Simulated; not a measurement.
# Te2 at 3 levels of theory: results, times and hardware

Te2 (SMILES [Te]=[Te]) has 2 atoms, and is taken here as neutral and with spin multiplicity 1. A run at the CCSD(T)/def2-TZVPP level (100 basis functions) finished in 33 s, on 1 thread of an AMD EPYC (Zen 3).

Neighbour distances: Te–Te 2.60 Å. Single points, computed with an electronic-structure code. Settings: core potential. Hardware for each run: 1 thread of an AMD EPYC (Zen 3).
- PBE0 (def2-TZVPD, 118 functions; also forces): 12 s; energy −536.07075 hartree, HOMO–LUMO gap 1.02 eV
- CCSD(T) (def2-TZVPP, 100 functions; 8 frozen orbitals): 33 s; energy −534.89090 hartree, correlation energy −0.89078 hartree

No cost ratio is given, since the runs differ in settings.

Neighbour distances: Te–Te 2.60 Å. Single point, computed with an electronic-structure code. Settings: def2-SVP (52 functions); no search from other starts; core potential. r²SCAN-D4 took 5.4 s on 1 thread of an AMD EPYC (Zen 3). Result: energy −536.23767 hartree.

A busy host probably lengthened the run of r²SCAN-D4.

The CCSD(T)/def2-TZVPP run was launched with `dft run input.yaml --threads 1 --pin off --max-ram 2610MiB --events-out events.jsonl --progress --plain --runs-dir runs`.

Each time is the wall time of a single run on a shared host, where other jobs can slow it. The times of the program are those of a development build of December 2026. Unless noted, its times include a search for a lower state from other starts. Results belong to these settings; their convergence is not shown here.
